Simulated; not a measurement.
# What r²SCAN and PBE0 cost for CH6GeISi

CH6GeISi (SMILES [CH2]1[SiH2][I+][GeH2]1) has 10 atoms, and is taken here with a charge of +1 and with spin multiplicity 3, which need not be its ground state. A run at the PBE0/def2-TZVPD level (247 basis functions) needed 52 s, on 2 threads of an Intel Xeon at 2.7 GHz. Every run below took under a minute.

Neighbour distances include: Ge–I 2.68 Å, Si–I 2.59 Å, Ge–C 1.95 Å, Si–C 1.88 Å. Single point, run with an electronic-structure code. Settings: def2-TZVPD (247 functions); unrestricted; core potential. PBE0 took 52 s on 2 threads of an Intel Xeon at 2.7 GHz. Result: energy −2705.12468 hartree.

Another geometry was used too. Neighbour distances include: Ge–I 2.59 Å, Si–I 2.79 Å, Ge–C 2.02 Å, Si–C 1.91 Å. Single point, computed with an electronic-structure code. Settings: def2-SVP (120 functions); unrestricted; no search from other starts; core potential. r²SCAN-D4 took 6.6 s on 2 threads of an Intel Xeon at 2.7 GHz. Result: energy −2705.19153 hartree.

The PBE0/def2-TZVPD run was launched with `dft run input.yaml --threads 2 --pin off --max-ram 4350MiB --events-out events.jsonl --progress --plain --runs-dir runs`.

Times are wall-clock times, each measured once on a host shared with other jobs, which makes it rough. The times of the program are those of a development build of December 2026. Unless noted, its times include a search for a lower state from other starts. The results hold for the settings shown, and need not be converged.
